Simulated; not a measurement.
# C4H10ClNSi: results and run times by method

C4H10ClNSi (SMILES CC(C)C=N[SiH2]Cl) has 17 atoms, and is taken here as neutral and with spin multiplicity 1. A run at the CCSD(T)/def2-SVP level (156 basis functions) needed 41 s, on 4 threads of an Arm Neoverse V1. Every run below took under a minute.

Neighbour distances include: Si–Cl 2.09 Å, Si–N 1.73 Å, C–N 1.27 Å, C–C 1.50 to 1.53 Å. Single points, computed with an electronic-structure code. Each run used 4 threads of an Arm Neoverse V1.
- MP2 (def2-TZVPP, 379 functions; 15 frozen orbitals): 15 s; energy −961.54204 hartree, correlation energy −1.19313 hartree
- CCSD(T) (def2-SVP, 156 functions; 15 frozen orbitals): 41 s; energy −960.91466 hartree, correlation energy −1.06487 hartree

No cost ratio is given, since the runs differ in settings.

Another geometry was used too. Neighbour distances include: Si–Cl 2.02 Å, Si–N 1.71 Å, C–N 1.25 Å, C–C 1.50 to 1.53 Å. Single point, computed with an electronic-structure code. Settings: def2-SVP (156 functions); no search from other starts. r²SCAN-D4 took 2.2 s on 4 threads of an Arm Neoverse V1. Result: energy −962.35943 hartree.

The CCSD(T)/def2-SVP run was launched with `dft run input.yaml --threads 4 --pin off --max-ram 7830MiB --events-out events.jsonl --progress --plain --runs-dir runs`.

Each time is the wall time of a single run on a host shared with other jobs, which makes it rough. The program was a development build of December 2026, and later builds may differ in speed. Unless noted, its times include a search for a lower state from other starts. The results hold for the settings shown, and need not be converged.
